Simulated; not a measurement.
# What r²SCAN and PBE0 cost for C5H4BF3

C5H4BF3 (SMILES FC(F)(F)B1C=CC=C1) has 13 atoms, and is taken here as neutral and with spin multiplicity 3, which need not be its ground state. A run at the PBE0/def2-SVPD level (221 basis functions) took 25 s, on 2 threads of an Intel Xeon at 2.7 GHz.

Neighbour distances: C–F 1.35 to 1.36 Å, C–C 1.35 to 1.52 Å, B–C 1.58 to 1.59 Å, C–H 1.09 to 1.10 Å. Single point, run with an electronic-structure code. Settings: def2-SVPD (221 functions); unrestricted. PBE0 took 25 s on 2 threads of an Intel Xeon at 2.7 GHz. Result: energy −516.31637 hartree.

Another geometry was used too. Neighbour distances: C–F 1.35 to 1.36 Å, C–C 1.34 to 1.50 Å, B–C 1.57 to 1.61 Å, C–H 1.08 Å. Single point, computed with an electronic-structure code. Settings: def2-SVP (146 functions); unrestricted; no search from other starts. r²SCAN-D4 took 8.7 s on 2 threads of an Intel Xeon at 2.7 GHz. Result: energy −516.58016 hartree.

The PBE0/def2-SVPD run was launched with `dft run input.yaml --threads 2 --pin off --max-ram 5220MiB --events-out events.jsonl --progress --plain --runs-dir runs`.

Each time is the wall time of a single run on a shared host, where other jobs can slow it. The program was a development build of December 2026, and later builds may differ in speed. Unless noted, its times include a search for a lower state from other starts. The results hold for the settings shown, and need not be converged.
